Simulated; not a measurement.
# The cost of calculations on AlGeSiH5

AlGeSiH5 has 8 atoms, and is taken here as neutral and with spin multiplicity 1. A run at the r²SCAN-D4/def2-SVP level (93 basis functions) took 1.7 s, on 2 threads of an Intel Xeon Platinum 8259CL (Cascade Lake). Every run below took under ten seconds.

Neighbour distances include: Ge–Si 2.46 Å, Al–Ge 2.99 Å, Al–Si 2.48 Å, Ge–H 1.69 Å. Single points, run with an electronic-structure code. Hardware for each run: 2 threads of an Intel Xeon Platinum 8259CL (Cascade Lake).

| Method | Basis | Energy (hartree) | HOMO–LUMO gap (eV) | Wall time | Notes |
| --- | --- | --- | --- | --- | --- |
| r²SCAN-D4 | def2-SVP (93 functions) | −2611.33597 | 1.39 | 1.7 s | no search from other starts |
| HF | STO-3G (41 functions) | −2579.10492 | – | 0.28 s |  |

No cost ratio is given, since the runs differ in settings.

The r²SCAN-D4/def2-SVP run was launched with `dft run input.yaml --threads 2 --pin off --max-ram 4350MiB --events-out events.jsonl --progress --plain --runs-dir runs`.

Each time is the wall time of a single run on a shared host, where other jobs can slow it. The program was a development build of December 2026, and later builds may differ in speed. Unless noted, its times include a search for a lower state from other starts. The results hold for the settings shown, and need not be converged.
